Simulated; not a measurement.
# Timings for C4H10N2: HF and r²SCAN

C4H10N2 (SMILES CC1CCNN1) has 16 atoms, and is taken here as neutral and with spin multiplicity 1. A run at the r²SCAN-D4/def2-SVP level (134 basis functions) took 1.6 s, on 4 threads of an Arm Neoverse V1. Every run below took under ten seconds.

Neighbour distances include: N–N 1.42 Å, C–N 1.46 to 1.47 Å, C–C 1.52 to 1.55 Å, N–H 1.01 to 1.03 Å. Single points, run with an electronic-structure code. Each run used 4 threads of an Arm Neoverse V1.
- r²SCAN-D4 (def2-SVP, 134 functions; no search from other starts): 1.6 s; energy −267.54440 hartree
- HF (STO-3G, 40 functions): 0.16 s; energy −262.91879 hartree

No ratio is drawn from the two times, since the runs differ in settings.

The r²SCAN-D4/def2-SVP run was launched with `dft run input.yaml --threads 4 --pin off --max-ram 7830MiB --events-out events.jsonl --progress --plain --runs-dir runs`.

Each time is the wall time of a single run on a shared host, where other jobs can slow it. The program was a development build of December 2026, and later builds may differ in speed. Unless noted, its times include a search for a lower state from other starts. The results hold for the settings shown, and need not be converged.
